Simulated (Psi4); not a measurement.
# What PBE and CCSD(T) cost for C3H6S

C3H6S has 10 atoms, and is taken here with a charge of +1 and with spin multiplicity 2. A run at the CCSD(T)/6-31G* level (72 basis functions) took 36 s in Psi4, on 1 thread of an AMD EPYC 9B45 (Zen 5). Every run below took under five minutes.

Neighbour distances: C–S 1.80 to 1.81 Å, C–C 1.48 to 1.50 Å, C–H 1.08 to 1.09 Å. Single points, computed with Psi4 1.11. Settings: 6-31G* (72 functions); unrestricted.

| Method | Energy (hartree) | Correlation energy (hartree) | Wall time | Hardware | Notes |
| --- | --- | --- | --- | --- | --- |
| BLYP | −515.68535 | – | 22 s | 1 thread, Intel Xeon 6975P-C (Granite Rapids) | also forces |
| PBE | −515.42365 | – | 24 s | 1 thread, Intel Xeon 6975P-C (Granite Rapids) | also forces |
| TPSS | −515.81160 | – | 67 s | 1 thread, Intel Xeon 6975P-C (Granite Rapids) | also forces |
| r²SCAN | −515.65633 | – | 55 s | 1 thread, Intel Xeon 6975P-C (Granite Rapids) | also forces |
| HF | −514.30039 | – | 3.9 s | 1 thread, AMD EPYC 9B45 (Zen 5) | also forces |
| B3LYP | −515.77597 | – | 25 s | 1 thread, AMD EPYC 9R45 (Zen 5) |  |
| PBE0 | −515.47817 | – | 27 s | 1 thread, Intel Xeon 6975P-C (Granite Rapids) | also forces |
| ωB97M-V | −515.66758 | – | 3.6 min | 1 thread, AMD EPYC 9R45 (Zen 5) |  |
| B2PLYP | −515.46689 | – | 22 s | 1 thread, AMD EPYC 9R45 (Zen 5) | 8 frozen orbitals; density fitting for correlation |
| MP2 | −514.78254 | −0.48215 | 4.2 s | 1 thread, AMD EPYC 9B45 (Zen 5) | 8 frozen orbitals |
| MP3 | −514.82229 | −0.52190 | 9.6 s | 1 thread, Intel Xeon Platinum 8259CL (Cascade Lake) | 8 frozen orbitals |
| CCSD(T) | −514.84934 | −0.54895 | 36 s | 1 thread, AMD EPYC 9B45 (Zen 5) | 8 frozen orbitals |

At the same numerical settings on the same kind of machine, TPSS took about 3.0 times as long as BLYP, and PBE0 about 1.2 times. No ratio to BLYP is drawn for the other higher levels, since the runs differ in hardware or settings. MP2 gives 88 % of the correlation energy of CCSD(T).

The CCSD(T) run was launched with `python c3h6s.py`.

Each time is the wall time of a single run on a host shared with other jobs, which makes it rough. Results belong to these settings; their convergence is not shown here.
